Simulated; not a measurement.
# The cost of calculations on Si2H5Cl

Si2H5Cl has 8 atoms, and is taken here as neutral and with spin multiplicity 1. A run at the CCSD(T)/def2-TZVPP level (196 basis functions) needed 31 s, on 2 threads of an Intel Xeon Platinum 8488C (Sapphire Rapids). Every run below took under a minute.

Neighbour distances: Si–Cl 2.10 Å, Si–Si 2.74 Å, Si–H 1.48 to 1.55 Å. Single points, run with an electronic-structure code. Each run used 2 threads of an Intel Xeon Platinum 8488C (Sapphire Rapids).

| Method | Basis | Energy (hartree) | Correlation energy (hartree) | HOMO–LUMO gap (eV) | Wall time | Notes |
| --- | --- | --- | --- | --- | --- | --- |
| LDA | def2-TZVPP (196 functions) | −1038.33941 | – | – | 1.3 s |  |
| PBE-D4 | def2-TZVPP (196 functions) | −1041.70462 | – | – | 2.1 s |  |
| B97M-V | def2-TZVPP (196 functions) | −1041.92769 | – | – | 6.0 s |  |
| r²SCAN-D4 | def2-TZVPP (196 functions) | −1042.10729 | – | – | 3.8 s |  |
| HF | STO-3G (32 functions) | −1028.64684 | – | – | 0.15 s |  |
| B3LYP-D4 | def2-TZVPP (196 functions) | −1042.26982 | – | – | 3.0 s |  |
| PBE0-D4 | def2-TZVPP (196 functions) | −1041.79904 | – | 4.89 | 3.0 s |  |
| ωB97M-V | def2-TZVPP (196 functions) | −1042.11431 | – | – | 7.0 s |  |
| PBE-QIDH | def2-TZVPP (196 functions) | −1041.53568 | – | – | 5.5 s | 15 frozen orbitals |
| MP2 | def2-QZVPP (360 functions) | −1040.79547 | −0.48845 | – | 17 s | 15 frozen orbitals |
| RPA@PBE | def2-TZVPP (196 functions) | −1041.07172 | −0.84500 | – | 4.3 s | 15 frozen orbitals |
| CCSD(T) | def2-TZVPP (196 functions) | −1040.80512 | −0.52904 | – | 31 s | 15 frozen orbitals |

On like hardware and at like settings, PBE-QIDH/def2-TZVPP took about 2.6 times as long as PBE-D4/def2-TZVPP, RPA@PBE/def2-TZVPP about 2.0 times and CCSD(T)/def2-TZVPP about 14 times. No ratio to PBE-D4/def2-TZVPP is drawn for MP2/def2-QZVPP, since the runs differ in settings.

The CCSD(T)/def2-TZVPP run was launched with `dft run in.yaml --threads 2 --pin off --events-out ev --progress --plain --max-ram 4352MiB`.

Each time is the wall time of a single run on a shared host, where other jobs can slow it. The program was a development build of December 2026, and later builds may differ in speed. Unless noted, its times include a search for a lower state from other starts. Results belong to these settings; their convergence is not shown here.
